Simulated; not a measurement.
# The cost of calculations on C11H9Cl3Ti

C11H9Cl3Ti has 24 atoms, and is taken here as neutral and with spin multiplicity 3, which need not be its ground state. A run at the PBE0-D4/def2-SVP level (284 basis functions) needed 1.7 min, on 4 threads of an Arm Neoverse V1.

Neighbour distances: Ti–Cl 2.22 to 2.23 Å, Ti–C 2.36 to 2.38 Å, C–C 1.40 to 1.47 Å, C–H 1.09 to 1.10 Å. Single points, computed with an electronic-structure code. Settings: def2-SVP (284 functions); unrestricted; no search from other starts. Hardware for each run: 4 threads of an Arm Neoverse V1.

| Method | Energy (hartree) | Wall time | Notes |
| --- | --- | --- | --- |
| PBE-D4 | −2652.68081 | 38 s | started from an earlier run |
| r²SCAN-D4 | −2653.63455 | 2.5 min | started from an earlier run |
| PBE0-D4 | −2652.84167 | 1.7 min |  |

No ratio to PBE-D4 is drawn for r²SCAN-D4 or PBE0-D4, because of different settings or a start from an earlier run.

The PBE0-D4 run was launched with `dft run in.yaml --threads 4 --pin off --events-out ev --progress --plain --max-ram 6963MiB`.

Times are wall-clock times, each measured once on a shared host, where other jobs can slow it. The program was a development build of December 2026, and later builds may differ in speed. The results hold for the settings shown, and need not be converged.
